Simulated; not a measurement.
# What HF and r²SCAN cost for CH2GaMgN

CH2GaMgN (SMILES N#[C][Ga+][MgH2-]) has 6 atoms, and is taken here as neutral and with spin multiplicity 1. A run at the r²SCAN-D4/def2-SVP level (88 basis functions) needed 2.6 s, on 2 threads of an Intel Xeon at 2.5 GHz (Skylake/Cascade Lake).

Neighbour distances: Mg–Ga 2.88 Å, Ga–C 2.14 Å, C–N 1.16 Å, Mg–H 1.62 to 1.63 Å. Single points, computed with an electronic-structure code. Each one ran with 2 threads of an Intel Xeon at 2.5 GHz (Skylake/Cascade Lake).

| Method | Basis | Energy (hartree) | HOMO–LUMO gap (eV) | Wall time | Notes |
| --- | --- | --- | --- | --- | --- |
| r²SCAN-D4 | def2-SVP (88 functions) | −2218.43498 | 2.89 | 2.6 s | no search from other starts |
| HF | STO-3G (39 functions) | −2190.16061 | – | 2.2 s |  |

No cost ratio is given, since the runs differ in settings.

The r²SCAN-D4/def2-SVP run was launched with `dft run input.yaml --threads 2 --pin off --max-ram 4350MiB --events-out events.jsonl --progress --plain --runs-dir runs`.

Times are wall-clock times, each measured once on a shared host, where other jobs can slow it. The times of the program are those of a development build of December 2026. Unless noted, its times include a search for a lower state from other starts. The results hold for the settings shown, and need not be converged.
